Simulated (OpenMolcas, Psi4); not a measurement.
SiPH5O2: results and run times by method

SiPH5O2 has 9 atoms, and is taken here with a charge of +1 and with spin multiplicity 2. A run at the CCSD(T)/6-31G* level (74 basis functions) finished in 93 s in Psi4, on 1 thread of an Intel Xeon Platinum 8259CL (Cascade Lake).

Neighbour distances include: P–O 1.65 Å, Si–O 1.64 to 1.65 Å, P–H 1.42 Å, Si–H 1.47 to 1.49 Å. Single points, computed with Psi4 1.11. Settings: 6-31G* (74 functions); unrestricted.

Method   Energy (hartree)  Correlation energy (hartree)  Wall time  Hardware                                             Notes
PBE      −783.49825        –                             43 s       1 thread, Intel Xeon Platinum 8259CL (Cascade Lake)
r²SCAN   −783.84491        –                             2.3 min    1 thread, Intel Xeon Platinum 8259CL (Cascade Lake)  also forces
HF       −782.01444        –                             5.7 s      1 thread, Intel Xeon Platinum 8259CL (Cascade Lake)
HSE06    −783.59896        –                             53 s       1 thread, Intel Xeon 6975P-C (Granite Rapids)        also forces
PBE0     −783.55323        –                             39 s       1 thread, Intel Xeon Platinum 8259CL (Cascade Lake)
ωB97M-V  −783.87473        –                             7.0 min    1 thread, Intel Xeon Platinum 8259CL (Cascade Lake)
B2PLYP   −783.56413        –                             35 s       1 thread, Intel Xeon Platinum 8259CL (Cascade Lake)  12 frozen orbitals; density fitting for correlation
MP2      −782.53476        −0.52032                      8.1 s      1 thread, Intel Xeon Platinum 8259CL (Cascade Lake)  12 frozen orbitals
MP3      −782.55551        −0.54107                      5.4 s      1 thread, Intel Xeon 6975P-C (Granite Rapids)        12 frozen orbitals
CCSD     −782.57182        −0.55738                      53 s       1 thread, Intel Xeon Platinum 8259CL (Cascade Lake)  12 frozen orbitals
CCSD(T)  −782.58527        −0.57083                      93 s       1 thread, Intel Xeon Platinum 8259CL (Cascade Lake)  12 frozen orbitals

At the same numerical settings on the same kind of machine, CCSD(T) took about 11 times as long as MP2. No ratio to MP2 is drawn for MP3, since the runs differ in hardware. MP2 gives 91 % of the correlation energy of CCSD(T).

The geometry is the same as above. Single points, computed with OpenMolcas 26.06. Settings: 6-31G* (74 functions). Each one ran with 1 thread of an Intel Xeon Platinum 8259CL (Cascade Lake).

Method   Energy (hartree)  Notes
PBE      −783.49825        unrestricted
r²SCAN   −783.84491        unrestricted
HF       −782.01444        unrestricted
B3LYP    −784.00906        unrestricted
CCSD(T)  −782.58525        12 frozen orbitals; restricted open-shell

The CCSD(T) (Psi4) run was launched with:
    psi4 -n 1 h5o2psi.inp h5o2psi.out

Each time is the wall time of a single run on a host shared with other jobs, which makes it rough. The results hold for the settings shown, and need not be converged.
